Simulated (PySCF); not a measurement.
# What ωB97X and PBE0 cost for C4H9O2

C4H9O2 (SMILES CCC[O+]=CO) has 15 atoms, and is taken here with a charge of +1 and with spin multiplicity 1. A TDDFT calculation at the PBE0/def2-SVPD level (198 basis functions) needed 25 s in PySCF, on 1 thread of an Intel Xeon Platinum 8259CL (Cascade Lake). Every run below took under a minute.

Neighbour distances: C–O 1.24 to 1.50 Å, C–C 1.51 to 1.52 Å, O–H 0.97 Å, C–H 1.10 Å. TDDFT calculation with polarisability, run with PySCF 2.14.0 (with in-house routines). Settings: def2-SVPD (198 functions); density fitting. PBE0 (6 singlets) took 25 s on 1 thread of an Intel Xeon Platinum 8259CL (Cascade Lake). Result: lowest singlet excitation 5.53 eV, HOMO–LUMO gap 6.59 eV.

The geometry is the same as above. Single point, run with PySCF 2.14.0 (with in-house routines). Settings: def2-TZVP (240 functions); density fitting; continuum solvent, ethanol. ωB97X-D3(BJ) took 18 s on 1 thread of an Intel Xeon Platinum 8259CL (Cascade Lake). Result: energy −308.34387 hartree, HOMO–LUMO gap 12.73 eV.

Times are wall-clock times, each measured once on a host shared with other jobs, which makes it rough. The results hold for the settings shown, and need not be converged.
